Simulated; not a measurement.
# Timings for CHAlO: HF and r²SCAN

CHAlO has 4 atoms, and is taken here with a charge of +1 and with spin multiplicity 2. A run at the r²SCAN-D4/def2-SVP level (51 basis functions) finished in 1.4 s, on 2 threads of an Arm Neoverse V1.

Neighbour distances include: Al–O 1.91 Å, Al–C 2.26 Å, C–O 1.18 Å, Al–H 1.85 Å. Single points, run with an electronic-structure code. Settings: unrestricted. Each run used 2 threads of an Arm Neoverse V1.

| Method | Basis | Energy (hartree) | Wall time | Notes |
| --- | --- | --- | --- | --- |
| r²SCAN-D4 | def2-SVP (51 functions) | −355.70174 | 1.4 s | no search from other starts |
| HF | STO-3G (20 functions) | −350.55765 | 0.14 s |  |

No ratio is drawn from the two times, since the runs differ in settings.

The r²SCAN-D4/def2-SVP run was launched with `dft run input.yaml --threads 2 --pin off --max-ram 4350MiB --events-out events.jsonl --progress --plain --runs-dir runs`.

Each time is the wall time of a single run on a host shared with other jobs, which makes it rough. The program was a development build of December 2026, and later builds may differ in speed. Unless noted, its times include a search for a lower state from other starts. Results belong to these settings; their convergence is not shown here.
